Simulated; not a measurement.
# Timings for C2H5NOSi: LDA, CCSD(T) and more

C2H5NOSi (SMILES N#COC[SiH3]) has 10 atoms, and is taken here as neutral and with spin multiplicity 1. A run at the CCSD(T)/def2-TZVPP level (236 basis functions) took 1.9 min, on 4 threads of an Arm Neoverse V1. Every run below took under five minutes.

Neighbour distances include: Si–C 1.90 Å, C–O 1.28 to 1.46 Å, C–N 1.16 Å, Si–H 1.48 to 1.49 Å. Single points, computed with an electronic-structure code. Each one ran with 4 threads of an Arm Neoverse V1.

| Method | Basis | Energy (hartree) | Correlation energy (hartree) | HOMO–LUMO gap (eV) | Dipole (D) | Wall time | Notes |
| --- | --- | --- | --- | --- | --- | --- | --- |
| LDA | def2-TZVPP (236 functions) | −495.84245 | – | 5.81 | – | 1.2 s |  |
| BLYP-D4 | def2-TZVPP (236 functions) | −498.68074 | – | 5.87 | – | 1.9 s |  |
| B97M-V | def2-TZVPP (236 functions) | −498.61467 | – | 6.43 | – | 8.5 s |  |
| r²SCAN-D4 | def2-TZVPP (236 functions) | −498.58012 | – | 6.50 | 4.56 | 4.3 s | also forces |
| HSE06-D4 | def2-TZVPP (236 functions) | −498.34483 | – | 7.45 | – | 2.9 s |  |
| PBE0-D4 | def2-TZVPP (236 functions) | −498.36244 | – | 8.23 | – | 2.6 s |  |
| r²SCANh-D4 | def2-TZVPP (236 functions) | −498.56529 | – | 7.38 | – | 4.4 s |  |
| B2PLYP | def2-TZVPP (236 functions) | −498.44431 | – | – | – | 5.5 s | 9 frozen orbitals |
| MP2 | def2-QZVPP (448 functions) | −497.87937 | −0.92545 | – | – | 20 s | 9 frozen orbitals |
| RPA@PBE | def2-TZVPP (236 functions) | −498.28117 | −1.40789 | – | – | 4.6 s | 9 frozen orbitals |
| CCSD(T) | def2-TZVPP (236 functions) | −497.87166 | −0.93577 | – | – | 1.9 min | 9 frozen orbitals |

With matching settings and hardware, B2PLYP/def2-TZVPP took about 4.8 times as long as LDA/def2-TZVPP, RPA@PBE/def2-TZVPP about 3.9 times and CCSD(T)/def2-TZVPP about 98 times. No ratio to LDA/def2-TZVPP is drawn for r²SCAN-D4/def2-TZVPP or MP2/def2-QZVPP, since the runs differ in settings.

The CCSD(T)/def2-TZVPP run was launched with `dft run in.yaml --threads 4 --pin off --events-out ev --progress --plain --max-ram 10444MiB`.

Times are wall-clock times, each measured once on a host shared with other jobs, which makes it rough. The program was a development build of December 2026, and later builds may differ in speed. Unless noted, its times include a search for a lower state from other starts. Results belong to these settings; their convergence is not shown here.
